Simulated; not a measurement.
# TaHO3 at 4 levels of theory: results, times and hardware

TaHO3 has 5 atoms, and is taken here with a charge of +1 and with spin multiplicity 2. A run at the CCSD(T)/def2-TZVPP level (163 basis functions) finished in 3.6 min, on 4 threads of an Intel Xeon Platinum 8375C (Ice Lake), building on an earlier run. Every run below took under five minutes.

Neighbour distances: Ta–O 1.85 to 1.93 Å, O–O 1.49 Å, O–H 0.96 Å. Single points, computed with an electronic-structure code. Settings: unrestricted; no search from other starts; core potential; started from an earlier run. Each one ran with 4 threads of an Intel Xeon Platinum 8375C (Ice Lake).

| Method | Basis | Energy (hartree) | Correlation energy (hartree) | Wall time | Notes |
| --- | --- | --- | --- | --- | --- |
| PBE-D4 | def2-TZVP (139 functions) | −282.90386 | – | 1.4 s |  |
| r²SCAN-D4 | def2-TZVP (139 functions) | −283.01035 | – | 2.8 s |  |
| PBE0-D4 | def2-TZVP (139 functions) | −282.82430 | – | 1.7 s |  |
| CCSD(T) | def2-TZVPP (163 functions) | −282.46734 | −1.11557 | 3.6 min | 3 frozen orbitals |

No ratio to PBE-D4/def2-TZVP is drawn for r²SCAN-D4/def2-TZVP, PBE0-D4/def2-TZVP or CCSD(T)/def2-TZVPP, because of different settings or a start from an earlier run.

The CCSD(T)/def2-TZVPP run was launched with `dft run in.yaml --threads 4 --pin off --events-out ev --progress --plain --max-ram 3916MiB`.

Each time is the wall time of a single run on a shared host, where other jobs can slow it. The times of the program are those of a development build of December 2026. Results belong to these settings; their convergence is not shown here.
